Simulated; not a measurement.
# The cost of calculations on CH8B2Sn

CH8B2Sn has 12 atoms, and is taken here as neutral and with spin multiplicity 1. A run at the r²SCAN-D4/def2-SVP level (108 basis functions) needed 2.2 s, on 2 threads of an Arm Neoverse V1.

Neighbour distances: B–C 1.51 to 1.71 Å, C–H 1.09 Å, B–H 1.18 to 1.27 Å. No bond of normal length joins CH7B2, Sn and H, which come within 2.18 Å. Single points, run with an electronic-structure code. Hardware for each run: 2 threads of an Arm Neoverse V1.

| Method | Basis | Energy (hartree) | Wall time | Notes |
| --- | --- | --- | --- | --- |
| r²SCAN-D4 | def2-SVP (108 functions) | −306.71528 | 2.2 s | no search from other starts; core potential |
| HF | STO-3G (50 functions) | −6053.83700 | 0.44 s |  |

No cost ratio is given, since the runs differ in settings.

The r²SCAN-D4/def2-SVP run was launched with `dft run input.yaml --threads 2 --pin off --max-ram 4350MiB --events-out events.jsonl --progress --plain --runs-dir runs`.

Times are wall-clock times, each measured once on a shared host, where other jobs can slow it. The times of the program are those of a development build of December 2026. Unless noted, its times include a search for a lower state from other starts. Results belong to these settings; their convergence is not shown here.
